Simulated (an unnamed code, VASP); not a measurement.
# How long does r²SCAN take for NaInH4?

The system is a crystal of composition NaInH4. A relaxation of cell and atoms at the r²SCAN+rVV10 level (6 atoms, 6×6×6 k mesh) needed 3.2 min in the unnamed code, on 2 threads of an AMD EPYC 7R13 (Zen 3).

Starting cell: 6 atoms, space group I-4, edges of 5.803 Å, angles of 120°, 120° and 90°, 23.02 Å³ per atom. Relaxation of cell and atoms, run with the unnamed code. Further output: fields on a grid. Settings: plane waves to 500 eV with PAW; a 6×6×6 k mesh; no spin polarisation. r²SCAN+rVV10 took 3.2 min on 2 threads of an AMD EPYC 7R13 (Zen 3). Result: relaxed volume 15.80 Å³/atom, gap 4.66 eV.

The cell is the same as at the start above. Single point with forces and stress, computed with VASP 6.6.1. Settings: plane waves to 500 eV with PAW (H, In_d, Na_pv); a 6×6×6 k mesh; no spin polarisation. PBEsol result: gap 4.79 eV, pressure −0.1 GPa, largest force 0.013 eV/Å.

The r²SCAN+rVV10 run was launched with `dft run input.yaml --threads 2 --pin off --max-ram 20275MiB --backend cpu --events-out ev --progress --plain --runs-dir out`.

Times are wall-clock times, each measured once on a host shared with other jobs, which makes it rough. The times of the unnamed code are those of a development build of December 2026. Gaps are read on the k mesh, which can miss the band edges. Results belong to these settings; their convergence is not shown here.
